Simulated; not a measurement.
# C48H34 at 2 levels of theory: results, times and hardware

C48H34 (SMILES c1ccc(-c2ccc(-c3ccc(-c4ccc(-c5ccc(-c6ccc(-c7ccc(-c8ccccc8)cc7)cc6)cc5)cc4)cc3)cc2)cc1) has 82 atoms, and is taken here as neutral and with spin multiplicity 3, which need not be its ground state. A run at the PBE0-D4/def2-SVP level (842 basis functions) needed 39 s, on one NVIDIA H100 GPU and 4 threads of an AMD EPYC 7R13 (Zen 3).

Neighbour distances: C–C 1.40 to 1.48 Å, C–H 1.10 Å. Single points, computed with an electronic-structure code. Settings: def2-SVP (842 functions); unrestricted; no search from other starts; density fitting. Hardware for each run: one NVIDIA H100 GPU and 4 threads of an AMD EPYC 7R13 (Zen 3).

| Method | Energy (hartree) | Wall time | Notes |
| --- | --- | --- | --- |
| PBE-D4 | −1846.00480 | 20 s | started from an earlier run |
| PBE0-D4 | −1846.15201 | 39 s |  |

No ratio is drawn from the two times, since the runs differ in settings.

The PBE0-D4 run was launched with `dft run in.yaml --threads 4 --pin off --events-out ev --progress --plain --max-ram 66560MiB --backend cuda --devices 0, --max-vram 37GiB`.

Times are wall-clock times, each measured once on a host shared with other jobs, which makes it rough. Other jobs may have used the GPU too. The times of the program are those of a development build of December 2026. The results hold for the settings shown, and need not be converged.
